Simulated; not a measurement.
# C9H7NO2RuS at 3 levels of theory: results, times and hardware

C9H7NO2RuS has 21 atoms, and is taken here with a charge of +1 and with spin multiplicity 2. A run at the PBE0-D4/def2-SVP level (252 basis functions) needed 29 s, on 4 threads of an Arm Neoverse V1. Every run below took under a minute.

Neighbour distances include: Ru–S 2.42 Å, Ru–C 1.86 to 2.34 Å, C–S 1.68 Å, C–O 1.15 Å. Single points, run with an electronic-structure code. Settings: def2-SVP (252 functions); unrestricted; no search from other starts; core potential. Each run used 4 threads of an Arm Neoverse V1.
- PBE-D4 (started from an earlier run): 16 s; energy −1044.00527 hartree
- r²SCAN-D4 (started from an earlier run): 33 s; energy −1044.47402 hartree
- PBE0-D4: 29 s; energy −1043.97835 hartree

No ratio to PBE-D4 is drawn for r²SCAN-D4 or PBE0-D4, because of different settings or a start from an earlier run.

The PBE0-D4 run was launched with `dft run in.yaml --threads 4 --pin off --events-out ev --progress --plain --max-ram 6963MiB`.

Each time is the wall time of a single run on a shared host, where other jobs can slow it. The program was a development build of December 2026, and later builds may differ in speed. The results hold for the settings shown, and need not be converged.
